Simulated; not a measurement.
# What HF and r²SCAN cost for BSiPH2F2

BSiPH2F2 (SMILES FBP=[SiH]F) has 7 atoms, and is taken here as neutral and with spin multiplicity 1. A run at the r²SCAN-D4/def2-SVP level (88 basis functions) finished in 2.1 s, on 1 thread of an AMD EPYC 7R43 (Zen 3).

Neighbour distances include: Si–P 2.10 Å, Si–F 1.61 Å, B–P 1.85 Å, B–F 1.34 Å. Single points, computed with an electronic-structure code. Each run used 1 thread of an AMD EPYC 7R43 (Zen 3).

| Method | Basis | Energy (hartree) | HOMO–LUMO gap (eV) | Wall time | Notes |
| --- | --- | --- | --- | --- | --- |
| r²SCAN-D4 | def2-SVP (88 functions) | −856.13144 | 3.30 | 2.1 s | no search from other starts |
| HF | STO-3G (35 functions) | −844.13462 | – | 0.22 s |  |

No ratio is drawn from the two times, since the runs differ in settings.

The r²SCAN-D4/def2-SVP run was launched with `dft run input.yaml --threads 1 --pin off --max-ram 2610MiB --events-out events.jsonl --progress --plain --runs-dir runs`.

Times are wall-clock times, each measured once on a shared host, where other jobs can slow it. The program was a development build of December 2026, and later builds may differ in speed. Unless noted, its times include a search for a lower state from other starts. Results belong to these settings; their convergence is not shown here.
